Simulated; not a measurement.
# The cost of calculations on ZrGe7O15

The system is a supercell of composition ZrGe7O15 with a charge of +2 per cell. A run at the HSE06 level (23 atoms, 1×1×1 shifted k mesh) finished in 13 s, on 8 threads of an Arm Neoverse V2. Every run below took under a minute.

Cell: 23 atoms, edges of 6.347, 6.347 and 5.811 Å, angles of 90°, 10.18 Å³ per atom. Single points with forces, run with an electronic-structure code. Settings: no spin polarisation. Each run used 8 threads of an Arm Neoverse V2.

| Method | Basis | k mesh | Gap (eV) | Largest force (eV/Å) | Wall time |
| --- | --- | --- | --- | --- | --- |
| PBE | PAW (an earlier set), 420 eV | 2×2×2 shifted | 2.27 | 0.128 | 2.8 s |
| r²SCAN | PAW (an earlier set), 500 eV | 1×1×1 shifted | 2.78 | 0.599 | 2.3 s |
| HSE06 | PAW (an earlier set), 420 eV | 1×1×1 shifted | 4.07 | 0.488 | 13 s |

No ratio to PBE is drawn for r²SCAN or HSE06, since the runs differ in settings.

The HSE06 run was launched with `dft run input.yaml --threads 8 --pin off --max-ram 18841MiB --backend cpu --events-out ev --progress --plain --runs-dir out`.

Each time is the wall time of a single run on a host shared with other jobs, which makes it rough. The times of the program are those of a development build of December 2026. Gaps lie between the cell's highest filled and lowest empty level on the k mesh. The 1×1×1 mesh is coarse, and a denser one would cost more. The results hold for the settings shown, and need not be converged.
